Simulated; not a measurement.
Timings for WTeO6: PBE and r²SCAN

The system is a crystal of composition WTeO6. A run at the r²SCAN level (16 atoms, 6×5×4 k mesh) finished in 2.4 min, on 1 thread of an Arm Neoverse V2. Every run below took under five minutes.

Cell: 16 atoms, space group P2_1/c, edges of 5.179, 5.336 and 9.069 Å, angles of 90°, 124.8° and 90°, 12.86 Å³ per atom. Single points with forces, stress, populations and field gradients, run with an electronic-structure code. Settings: a 6×5×4 k mesh; no spin polarisation. Each one ran with 1 thread of an Arm Neoverse V2.

Method  Basis        Gap (eV)  Pressure (GPa)  Largest force (eV/Å)  Wall time  Notes
PBE     PAW, 420 eV  1.61      −3.1            0.729                 70 s
r²SCAN  PAW, 500 eV  1.98      −10.7           0.673                 2.4 min    also fields on a grid

No cost ratio is given, since the runs differ in settings. The forces show that the atoms are well away from equilibrium.

The r²SCAN run was launched with:
    dft run input.yaml --threads 1 --pin off --max-ram 2560MiB --backend cpu --events-out ev --progress --plain --runs-dir out

Times are wall-clock times, each measured once on a host shared with other jobs, which makes it rough. The program was a development build of December 2026, and later builds may differ in speed. Gaps are read on the k mesh, which can miss the band edges. The results hold for the settings shown, and need not be converged.
